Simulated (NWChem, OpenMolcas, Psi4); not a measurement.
What PBE and CCSD(T) cost for CH7BSi2

CH7BSi2 (SMILES CB1[SiH2][SiH2]1) has 11 atoms, and is taken here as neutral and with spin multiplicity 1. A run at the CCSD(T)/6-31G* level (78 basis functions) took 11 s in Psi4, on 1 thread of an Intel Xeon 6975P-C (Granite Rapids).

Neighbour distances include: Si–Si 2.53 Å, B–Si 1.91 Å, B–C 1.57 Å, Si–H 1.48 to 1.49 Å. Single points, run with Psi4 1.11. Settings: 6-31G* (78 functions). Each run used 1 thread of an Intel Xeon 6975P-C (Granite Rapids).

Method      Energy (hartree)  Correlation energy (hartree)  HOMO–LUMO gap (eV)  Dipole (D)  Wall time  Notes
PBE         −645.63138        –                             3.38                0.40        19 s       also forces
r²SCAN      −645.93760        –                             3.72                0.38        30 s
HF          −644.36151        –                             9.99                0.26        4.8 s      also forces
B3LYP       −646.08282        –                             4.75                0.33        17 s       also forces
PBE0        −645.70670        –                             5.07                0.31        17 s       also forces
ωB97M-V     −645.94055        –                             8.90                0.27        3.5 min
DSD-PBEP86  −645.25020        –                             –                   –           11 s       12 frozen orbitals; density fitting for correlation
MP2         −644.73889        −0.37738                      –                   –           3.9 s      12 frozen orbitals
MP3         −644.78390        −0.42239                      –                   –           5.1 s      12 frozen orbitals
CCSD        −644.79451        −0.43300                      –                   –           8.7 s      12 frozen orbitals
CCSD(T)     −644.81139        −0.44989                      –                   –           11 s       12 frozen orbitals

At the same numerical settings on the same kind of machine, MP3 took about 1.3 times as long as MP2, and CCSD(T) about 2.8 times. MP2 gives 84 % of the correlation energy of CCSD(T).

The geometry is the same as above. Single points, computed with OpenMolcas 26.06. Settings: 6-31G* (78 functions). Each one ran with 1 thread of an Intel Xeon Platinum 8259CL (Cascade Lake).

Method   Energy (hartree)  Correlation energy (hartree)  HOMO–LUMO gap (eV)  Dipole (D)  Notes
PBE      −645.63138        –                             3.38                0.40        also forces
r²SCAN   −645.93765        –                             3.72                0.38        also forces
HF       −644.36151        –                             9.99                0.26        also forces
PBE0     −645.70670        –                             5.07                0.31        also forces
B2PLYP   −645.67108        –                             –                   –           12 frozen orbitals
MP2      −644.73889        −0.37738                      –                   –           12 frozen orbitals
CCSD(T)  −644.81139        −0.44989                      –                   –           12 frozen orbitals

MP2 gives 84 % of the correlation energy of CCSD(T).

The geometry is the same as above. Single points, computed with NWChem 7.3.0. Settings: 6-31G* (78 functions). Each run used 1 thread of an AMD EPYC 9R45 (Zen 5).

Method   Energy (hartree)  Correlation energy (hartree)  HOMO–LUMO gap (eV)  Dipole (D)  Notes
SVWN5    −643.02264        –                             –                   –           also forces
HF       −644.36151        –                             9.99                0.26        also forces
B3LYP    −646.08282        –                             4.75                0.33        also forces
MP2      −644.73889        −0.37738                      –                   –           12 frozen orbitals; also forces
CCSD(T)  −644.81139        −0.44989                      –                   –           12 frozen orbitals

MP2 gives 84 % of the correlation energy of CCSD(T).

The CCSD(T) (Psi4) run was launched with:
    psi4 calc.dat calc.out -n 1

Times are wall-clock times, each measured once on a host shared with other jobs, which makes it rough. Results belong to these settings; their convergence is not shown here.
